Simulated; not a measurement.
# How long does PBE0 take for ZrO2?

The system is a periodic cell of composition ZrO2. A run at the PBE0 level (96 atoms, 1×1×1 shifted k mesh) finished in 18 min, on 7 threads of an Arm Neoverse V2.

Cell: 96 atoms, space group P1, edges of 10.328, 10.496 and 10.590 Å, angles of 90°, 99.6° and 90°, 11.79 Å³ per atom. Single points with forces, populations and analysis of states, run with an electronic-structure code. Settings: plane waves to 420 eV with PAW; a 1×1×1 shifted k mesh; no spin polarisation; symmetry off. Each one ran with 7 threads of an Arm Neoverse V2.

| Method | Gap (eV) | Largest force (eV/Å) | Wall time | Notes |
| --- | --- | --- | --- | --- |
| PBEsol | 3.14 | 5.395 | 73 s | also stress |
| PBE0 | 5.41 | 6.049 | 18 min |  |

No cost ratio is given, since the runs differ in settings. The gap is 2.27 eV wider with PBE0 than with PBEsol. The forces show that the atoms are well away from equilibrium.

Each time is the wall time of a single run on a host shared with other jobs, which makes it rough. The times of the program are those of a development build of December 2026. Gaps are read on the k mesh, which can miss the band edges. Results belong to these settings; their convergence is not shown here.
